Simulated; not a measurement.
# The cost of calculations on C3H13HfNSi

C3H13HfNSi has 19 atoms, and is taken here as neutral and with spin multiplicity 3, which need not be its ground state. A run at the MP2/def2-TZVP level (279 basis functions) took 12 s, on 4 threads of an Arm Neoverse V2, building on an earlier run.

Neighbour distances include: Hf–Si 3.24 Å, Hf–N 2.08 Å, Hf–C 2.23 to 2.34 Å, Si–N 1.75 Å. Single points, computed with an electronic-structure code. Settings: def2-TZVP (279 functions); unrestricted; no search from other starts; core potential; started from an earlier run. Each run used 4 threads of an Arm Neoverse V2.

| Method | Energy (hartree) | Correlation energy (hartree) | Wall time | Notes |
| --- | --- | --- | --- | --- |
| PBE-D4 | −514.05276 | – | 7.5 s |  |
| r²SCAN-D4 | −514.31354 | – | 16 s |  |
| HSE06-D4 | −514.04845 | – | 13 s |  |
| LC-ωPBE | −514.21515 | – | 22 s |  |
| PBE0-D4 | −514.06751 | – | 14 s |  |
| MP2 | −513.16556 | −1.12817 | 12 s | 9 frozen orbitals |

No ratio to PBE-D4 is drawn for the higher levels, because of a start from an earlier run.

The MP2 run was launched with `dft run in.yaml --threads 4 --pin off --events-out ev --progress --plain --max-ram 4787MiB`.

Times are wall-clock times, each measured once on a shared host, where other jobs can slow it. The program was a development build of December 2026, and later builds may differ in speed. Results belong to these settings; their convergence is not shown here.
